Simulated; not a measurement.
# CH4NNaSi: results and run times by method

CH4NNaSi (SMILES [Na][CH2]N=[SiH2]) has 8 atoms, and is taken here as neutral and with spin multiplicity 1. A run at the r²SCAN-D4/def2-SVP level (81 basis functions) finished in 1.7 s, on 2 threads of an Arm Neoverse V1. Every run below took under ten seconds.

Neighbour distances include: Si–N 1.61 Å, Na–C 2.41 Å, C–N 1.39 Å, Si–H 1.46 to 1.47 Å. Single points, computed with an electronic-structure code. Hardware for each run: 2 threads of an Arm Neoverse V1.
- r²SCAN-D4 (def2-SVP, 81 functions; no search from other starts): 1.7 s; energy −546.63572 hartree
- HF (STO-3G, 32 functions): 0.12 s; energy −538.76716 hartree

No ratio is drawn from the two times, since the runs differ in settings.

The r²SCAN-D4/def2-SVP run was launched with `dft run input.yaml --threads 2 --pin off --max-ram 4350MiB --events-out events.jsonl --progress --plain --runs-dir runs`.

Times are wall-clock times, each measured once on a shared host, where other jobs can slow it. The times of the program are those of a development build of December 2026. Unless noted, its times include a search for a lower state from other starts. Results belong to these settings; their convergence is not shown here.
